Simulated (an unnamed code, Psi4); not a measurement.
# The cost of calculations on Be2H4O2

Be2H4O2 has 8 atoms, and is taken here as neutral and with spin multiplicity 1. A run at the CCSD(T)/def2-TZVPP level (156 basis functions) took 14 s in the unnamed code, on 4 threads of an Arm Neoverse V2, building on an earlier run.

Neighbour distances: Be–O 1.58 Å, Be–Be 2.24 Å, O–H 0.95 Å, Be–H 1.35 Å. Single points, run with the unnamed code. Settings: no search from other starts. Each one ran with 4 threads of an Arm Neoverse V2.

| Method | Basis | Energy (hartree) | Correlation energy (hartree) | HOMO–LUMO gap (eV) | Wall time | Notes |
| --- | --- | --- | --- | --- | --- | --- |
| LDA | def2-TZVP (124 functions) | −181.05600 | – | 5.86 | 0.35 s | started from an earlier run |
| BLYP-D4 | def2-TZVP (124 functions) | −182.55022 | – | 5.75 | 0.65 s | started from an earlier run |
| B97M-V | def2-TZVP (124 functions) | −182.58687 | – | 6.37 | 2.4 s | started from an earlier run |
| r²SCAN-D4 | def2-TZVP (124 functions) | −182.48773 | – | 6.96 | 1.1 s | started from an earlier run |
| HF | 6-31G (44 functions) | −181.46150 | – | 15.45 | 0.10 s |  |
| BHLYP-D4 | def2-TZVP (124 functions) | −182.51385 | – | 9.66 | 0.80 s | started from an earlier run |
| r²SCAN0-D4 | def2-TZVP (124 functions) | −182.46762 | – | 8.63 | 1.1 s | started from an earlier run |
| ωB97M-V | def2-TZVP (124 functions) | −182.51740 | – | 11.06 | 2.4 s | started from an earlier run |
| MP2 | def2-TZVP (124 functions) | −182.21237 | −0.63705 | – | 0.40 s | 2 frozen orbitals; started from an earlier run |
| RPA@PBE | def2-TZVP (124 functions) | −182.58231 | −1.03879 | – | 1.1 s | 2 frozen orbitals; started from an earlier run |
| CCSD(T) | def2-TZVPP (156 functions) | −182.27555 | −0.69568 | – | 14 s | 2 frozen orbitals; started from an earlier run |

No ratio to LDA/def2-TZVP is drawn for the higher levels, because of different settings or a start from an earlier run.

Another geometry was used too. Neighbour distances: Be–O 1.58 Å, Be–Be 2.20 Å, O–H 0.95 Å, Be–H 1.29 Å. Single points, run with Psi4 1.11.

| Method | Basis | Energy (hartree) | Correlation energy (hartree) | HOMO–LUMO gap (eV) | Dipole (D) | Notes |
| --- | --- | --- | --- | --- | --- | --- |
| SVWN5 | 6-311+G** (112 functions) | −181.05173 | – | 5.79 | 0.05 | also forces |
| r²SCAN | 6-311+G** (112 functions) | −182.47245 | – | 6.81 | 0.06 |  |
| HF | 6-311+G** (112 functions) | −181.55884 | – | 12.39 | 0.06 | also forces |
| PBE0 | pcseg-2 (146 functions) | −182.36848 | – | 7.96 | 0.06 | also forces |
| MP2 | 6-311+G** (112 functions) | −182.10535 | −0.54651 | – | – | 2 frozen orbitals |
| CCSD | 6-311+G** (112 functions) | −182.13068 | −0.57184 | – | – | 2 frozen orbitals |

MP2/6-311+G** gives 96 % of the correlation energy of CCSD/6-311+G**.

The CCSD(T)/def2-TZVPP run was launched with `dft run in.yaml --threads 4 --pin off --events-out ev --progress --plain --max-ram 3916MiB`.

Each time is the wall time of a single run on a shared host, where other jobs can slow it. The times of the unnamed code are those of a development build of December 2026. Results belong to these settings; their convergence is not shown here.
